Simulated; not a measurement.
# How long does HSE06 take for C52Sb?

The system is a supercell of composition C52Sb. A run at the HSE06 level (53 atoms, 1×1×1 shifted k mesh) finished in 89 s, on 8 threads of an Intel Xeon Platinum 8259CL (Cascade Lake), building on an earlier run.

Cell: 53 atoms, edges of 7.577 Å, angles of 60°, 5.80 Å³ per atom. Single points with forces, run with an electronic-structure code. Settings: spin-polarised; total moment held. Hardware for each run: 8 threads of an Intel Xeon Platinum 8259CL (Cascade Lake).
- r²SCAN (plane waves to 500 eV with PAW (an earlier set); 2×2×2 shifted mesh): 23 s; no gap, largest force 0.311 eV/Å, net moment 1.00 μB
- HSE06 (plane waves to 420 eV with PAW (an earlier set); 1×1×1 shifted mesh; started from an earlier run; also populations, field gradients and analysis of states): 89 s; largest force 0.631 eV/Å

No ratio is drawn from the two times, since the runs differ in settings. At one k point in this cell, the results of HSE06 may be off.

The HSE06 run was launched with `dft run input.yaml --threads 8 --pin off --max-ram 18841MiB --backend cpu --events-out ev --progress --plain --runs-dir out`.

Times are wall-clock times, each measured once on a host shared with other jobs, which makes it rough. The program was a development build of December 2026, and later builds may differ in speed. With spin, its times can include a search for a lower state. The 1×1×1 and 2×2×2 meshes are coarse, and a denser one would cost more. Results belong to these settings; their convergence is not shown here.
